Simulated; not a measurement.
# How long does PBE0 take for SrEuSe2?

The system is a crystal of composition SrEuSe2. A run at the PBE0 level (4 atoms, 4×4×4 k mesh) needed 73 s, on 4 threads of an AMD EPYC 9R14 (Zen 4), building on an earlier run. Every run below took under five minutes.

Starting cell: 4 atoms, space group R-3m, edges of 7.611 Å, angles of 33.6°, 30.05 Å³ per atom. Relaxations at fixed volume, computed with an electronic-structure code. Further output: populations. Settings: a 6×6×6 k mesh; spin-polarised; started from an earlier run. Each one ran with 4 threads of an Arm Neoverse V1.
- PBEsol+U (plane waves to 420 eV with PAW; U = 6 eV on Eu): 22 s; gap 1.26 eV, net moment 7.00 μB
- r²SCAN+rVV10+U (plane waves to 500 eV with PAW; U = 4 eV on Eu): 70 s; gap 1.23 eV, net moment 7.00 μB

No cost ratio is given, since the runs differ in settings.

The cell is the same as at the start above. Single points with forces, stress, populations and fields on a grid, run with an electronic-structure code. Settings: plane waves to 420 eV with PAW; a 4×4×4 k mesh; spin-polarised. Hardware for each run: 4 threads of an AMD EPYC 9R14 (Zen 4).
- PBE: 3.4 s; no gap, pressure −0.1 GPa, largest force 0.159 eV/Å, net moment 7.00 μB
- PBE0 (started from an earlier run; also DOS): 73 s; gap 2.14 eV, pressure 0.6 GPa, largest force 0.025 eV/Å, net moment 7.00 μB

No ratio is drawn from the two times, since the runs differ in settings. PBE0 gives a gap of 2.14 eV where PBE gives none.

The PBE0 run was launched with `dft run input.yaml --threads 4 --pin off --max-ram 6144MiB --backend cpu --events-out ev --progress --plain --runs-dir out`.

Each time is the wall time of a single run on a host shared with other jobs, which makes it rough. The program was a development build of December 2026, and later builds may differ in speed. With spin, its times can include a search for a lower state. Gaps are read on the k mesh, which can miss the band edges. The results hold for the settings shown, and need not be converged.
